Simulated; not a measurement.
# CuSn24O48 at 3 levels of theory: results, times and hardware

The system is a supercell of composition CuSn24O48 with a charge of +1 per cell. A run at the HSE06 level (73 atoms, 1×1×1 k mesh) took 6.3 min, on 8 threads of an Intel Xeon at 2.5 GHz (Skylake/Cascade Lake).

Cell: 73 atoms, edges of 9.655, 9.655 and 9.714 Å, angles of 90°, 12.40 Å³ per atom. Single points with forces, run with an electronic-structure code. Settings: no spin polarisation.

| Method | Basis | k mesh | Gap (eV) | Largest force (eV/Å) | Wall time | Hardware |
| --- | --- | --- | --- | --- | --- | --- |
| PBE | PAW (an earlier set), 420 eV | 1×1×1 shifted | 0.46 | 0.729 | 36 s | 8 threads, Intel Xeon at 2.5 GHz (Skylake/Cascade Lake) |
| r²SCAN | PAW (an earlier set), 500 eV | 1×1×1 | 0.46 | 0.248 | 28 s | 8 threads, Intel Xeon at 2.5 GHz (Skylake/Cascade Lake) |
| HSE06 | PAW (an earlier set), 420 eV | 1×1×1 | 0.81 | 0.506 | 6.3 min | 8 threads, Intel Xeon at 2.5 GHz (Skylake/Cascade Lake) |
| HSE06 | PAW (an earlier set), 420 eV | 1×1×1 | 0.81 | 0.506 | 26 s | 1 × NVIDIA H100 + 4 threads, AMD EPYC 7R13 (Zen 3) |

No ratio to PBE is drawn for r²SCAN, HSE06 (CPU) or HSE06 (GPU), since the runs differ in hardware or settings. At one k point in this cell, the results of HSE06 (CPU) and HSE06 (GPU) may be off.

The HSE06 (CPU) run was launched with `dft run input.yaml --threads 8 --pin off --max-ram 19783MiB --backend cpu --events-out ev --progress --plain --runs-dir out`.

Times are wall-clock times, each measured once on a shared host, where other jobs can slow it. Other jobs may have used the GPU too. The times of the program are those of a development build of December 2026. Gaps lie between the cell's highest filled and lowest empty level on the k mesh. The results hold for the settings shown, and need not be converged.
